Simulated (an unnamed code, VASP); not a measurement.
# The cost of calculations on PdAgF3

The system is a crystal of composition PdAgF3. A relaxation of cell and atoms at the r²SCAN+rVV10 level (10 atoms, 6×6×6 k mesh) took 3.0 h in VASP, with 1 MPI rank on an AMD EPYC (Zen 5).

Starting cell: 10 atoms, space group R-3c, edges of 5.610 Å, angles of 63.9°, 13.56 Å³ per atom. Relaxation of cell and atoms, computed with VASP 6.6.1. Settings: plane waves to 660 eV with PAW (Ag, F, Pd); a 6×6×6 k mesh; no spin polarisation. r²SCAN+rVV10 took 3.0 h with 1 MPI rank on an AMD EPYC (Zen 5). Result: relaxed volume 13.44 Å³/atom, no gap.

The time of r²SCAN+rVV10 includes a first relaxation with PBE, which took 28 min.

Starting cell: 10 atoms, space group R3c, edges of 5.772 Å, angles of 58.7°, 13.20 Å³ per atom. Relaxation of cell and atoms, run with the unnamed code. Settings: plane waves to 420 eV with PAW; a 4×4×4 k mesh; no spin polarisation; PBEsol. Result: relaxed volume 13.56 Å³/atom, no gap.

Each step of the r²SCAN+rVV10 run was launched with `mpirun -np 1 vasp_std > vasp.out`.

Each time is the wall time of a single run on a host shared with other jobs, which makes it rough. The unnamed code was a development build of December 2026. The results hold for the settings shown, and need not be converged.
